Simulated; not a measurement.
# The cost of calculations on Ba8Zr8O23I

The system is a supercell of composition Ba8Zr8O23I. A run at the HSE06 level (40 atoms, 1×1×1 shifted k mesh) took 74 s, on one NVIDIA H100 GPU and 2 threads of an AMD EPYC 7R13 (Zen 3). Every run below took under five minutes.

Cell: 40 atoms, edges of 8.362 Å, angles of 90°, 14.62 Å³ per atom. Single point with forces, populations and analysis of states, computed with an electronic-structure code. Settings: plane waves to 420 eV with PAW; a 1×1×1 shifted k mesh; spin-polarised; symmetry off. HSE06 took 74 s on one NVIDIA H100 GPU and 2 threads of an AMD EPYC 7R13 (Zen 3). Result: gap 1.84 eV, largest force 0.298 eV/Å, net moment 1.00 μB.

Starting cell: 40 atoms, edges of 8.362 Å, angles of 90°, 14.62 Å³ per atom. Its atoms' positions may differ from those above. Relaxation of the atoms, run with an electronic-structure code. Further output: populations. Settings: plane waves to 420 eV with PAW; a 1×1×1 shifted k mesh; spin-polarised; symmetry off. PBEsol took 2.4 min on one NVIDIA H100 GPU and 2 threads of an AMD EPYC 7R13 (Zen 3). Result: gap 0.72 eV, net moment 1.00 μB.

The HSE06 run was launched with `dft run in.yaml --threads 2 --pin off --max-ram 30400MiB --runs-dir r --events-out ev --progress --plain --backend cuda --devices 0, --max-vram 18GiB`.

Times are wall-clock times, each measured once on a shared host, where other jobs can slow it. Other jobs may have used the GPU too. The program was a development build of December 2026, and later builds may differ in speed. With spin, its times can include a search for a lower state. Gaps lie between the cell's highest filled and lowest empty level on the k mesh. The 1×1×1 mesh is coarse, and a denser one would cost more. Results belong to these settings; their convergence is not shown here.
